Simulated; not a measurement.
# BGeClF: results and run times by method

BGeClF (SMILES F[B](Cl)[Ge]) has 4 atoms, and is taken here as neutral and with spin multiplicity 2. A run at the CCSD(T)/def2-SVP level (78 basis functions) needed 18 s, on 1 thread of an AMD EPYC 7B13 (Zen 3). Every run below took under a minute.

Neighbour distances: B–Ge 2.06 Å, B–Cl 1.81 Å, B–F 1.32 Å. Single points, computed with an electronic-structure code. Settings: unrestricted. Each run used 1 thread of an AMD EPYC 7B13 (Zen 3).

| Method | Basis | Energy (hartree) | Correlation energy (hartree) | Dipole (D) | Wall time | Notes |
| --- | --- | --- | --- | --- | --- | --- |
| PBE0 | def2-TZVPD (177 functions) | −2661.46193 | – | 1.31 | 17 s | also forces |
| MP2 | def2-TZVPP (152 functions) | −2659.84101 | −0.73024 | – | 17 s | 16 frozen orbitals |
| CCSD(T) | def2-SVP (78 functions) | −2659.15424 | −0.61804 | – | 18 s | 16 frozen orbitals |

No ratio to PBE0/def2-TZVPD is drawn for MP2/def2-TZVPP or CCSD(T)/def2-SVP, since the runs differ in settings.

The CCSD(T)/def2-SVP run was launched with `dft run input.yaml --threads 1 --pin off --max-ram 2610MiB --events-out events.jsonl --progress --plain --runs-dir runs`.

Each time is the wall time of a single run on a shared host, where other jobs can slow it. The program was a development build of December 2026, and later builds may differ in speed. Unless noted, its times include a search for a lower state from other starts. The results hold for the settings shown, and need not be converged.
